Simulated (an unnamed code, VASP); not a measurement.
# The cost of calculations on BaHg

The system is a crystal of composition BaHg. A relaxation of cell and atoms at the r²SCAN level (2 atoms, 5×5×5 k mesh) finished in 2.7 min in VASP, with 1 MPI rank on an Intel Xeon Platinum 8488C (Sapphire Rapids).

Starting cell: 2 atoms, space group Fm-3m, edges of 4.808 Å, angles of 60°, 39.30 Å³ per atom. Relaxation of cell and atoms, computed with VASP 6.6.1. Settings: plane waves to 600 eV with PAW (Ba_sv, Hg); a 5×5×5 k mesh; no spin polarisation. r²SCAN took 2.7 min with 1 MPI rank on an Intel Xeon Platinum 8488C (Sapphire Rapids). Result: relaxed volume 43.97 Å³/atom, no gap.

The time of r²SCAN includes a first step with PBE, which took 14 s.

Starting cell: 2 atoms, space group Fm-3m, edges of 5.013 Å, angles of 60°, 44.55 Å³ per atom. Relaxation of cell and atoms, computed with the unnamed code. Settings: all-electron LAPW; a 10×10×10 k mesh; no spin polarisation; PBE. Result: relaxed volume 50.52 Å³/atom, no gap.

Each step of the r²SCAN run was launched with `mpirun -np 1 vasp_std > vasp.out`.

Each time is the wall time of a single run on a shared host, where other jobs can slow it. The results hold for the settings shown, and need not be converged.
